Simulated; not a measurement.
# Timings for Zr3P3: PBE, PBE0 and more

Zr3P3 has 6 atoms, and is taken here with a charge of +1 and with spin multiplicity 3, which need not be its ground state. A run at the PBE0-D4/def2-TZVP level (231 basis functions) finished in 23 s, on 4 threads of an Arm Neoverse V2.

Neighbour distances: Zr–Zr 2.71 to 3.54 Å, Zr–P 2.41 to 2.59 Å. Single points, computed with an electronic-structure code. Settings: def2-TZVP (231 functions); unrestricted; no search from other starts; core potential. Each one ran with 4 threads of an Arm Neoverse V2.

| Method | Energy (hartree) | Wall time | Notes |
| --- | --- | --- | --- |
| PBE-D4 | −1164.73627 | 10 s | started from an earlier run |
| r²SCAN-D4 | −1165.12730 | 29 s | started from an earlier run |
| PBE0-D4 | −1164.71568 | 23 s |  |

No ratio to PBE-D4 is drawn for r²SCAN-D4 or PBE0-D4, because of different settings or a start from an earlier run.

The PBE0-D4 run was launched with `dft run in.yaml --threads 4 --pin off --events-out ev --progress --plain --max-ram 4787MiB`.

Times are wall-clock times, each measured once on a shared host, where other jobs can slow it. The times of the program are those of a development build of December 2026. The results hold for the settings shown, and need not be converged.
